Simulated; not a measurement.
# Timings for CH6AsCuS: PBE, PBE0 and more

CH6AsCuS has 10 atoms, and is taken here with a charge of +1 and with spin multiplicity 2. A run at the PBE0-D4/def2-TZVP level (197 basis functions) took 9.0 s, on 4 threads of an Arm Neoverse V1, building on an earlier run.

Neighbour distances include: Cu–As 2.29 Å, Cu–S 2.15 Å, C–S 1.83 Å, As–H 1.51 Å. Single points, computed with an electronic-structure code. Settings: def2-TZVP (197 functions); unrestricted; no search from other starts; started from an earlier run. Hardware for each run: 4 threads of an Arm Neoverse V1.
- PBE-D4: 4.1 s; energy −4315.30025 hartree
- r²SCAN-D4: 9.5 s; energy −4316.03160 hartree
- PBE0-D4: 9.0 s; energy −4315.39855 hartree

No ratio to PBE-D4 is drawn for r²SCAN-D4 or PBE0-D4, because of a start from an earlier run.

The PBE0-D4 run was launched with `dft run in.yaml --threads 4 --pin off --events-out ev --progress --plain --max-ram 3916MiB`.

Each time is the wall time of a single run on a shared host, where other jobs can slow it. The program was a development build of December 2026, and later builds may differ in speed. Results belong to these settings; their convergence is not shown here.
